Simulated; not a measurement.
# Timings for CH7AlBO: HF and r²SCAN

CH7AlBO has 11 atoms, and is taken here with a charge of +1 and with spin multiplicity 1. A run at the r²SCAN-D4/def2-SVP level (95 basis functions) finished in 1.5 s, on 2 threads of an Arm Neoverse V1.

Neighbour distances include: Al–O 1.89 Å, Al–C 1.96 Å, B–O 1.20 Å, Al–H 1.52 Å. No bond of normal length joins CH5AlBO, H and H, which come within 0.85 Å. Single points, run with an electronic-structure code. Each run used 2 threads of an Arm Neoverse V1.
- r²SCAN-D4 (def2-SVP, 95 functions; no search from other starts): 1.5 s; energy −384.28828 hartree
- HF (STO-3G, 31 functions): 0.12 s; energy −378.60718 hartree

No cost ratio is given, since the runs differ in settings.

The r²SCAN-D4/def2-SVP run was launched with `dft run input.yaml --threads 2 --pin off --max-ram 4350MiB --events-out events.jsonl --progress --plain --runs-dir runs`.

Times are wall-clock times, each measured once on a host shared with other jobs, which makes it rough. The program was a development build of December 2026, and later builds may differ in speed. Unless noted, its times include a search for a lower state from other starts. The results hold for the settings shown, and need not be converged.
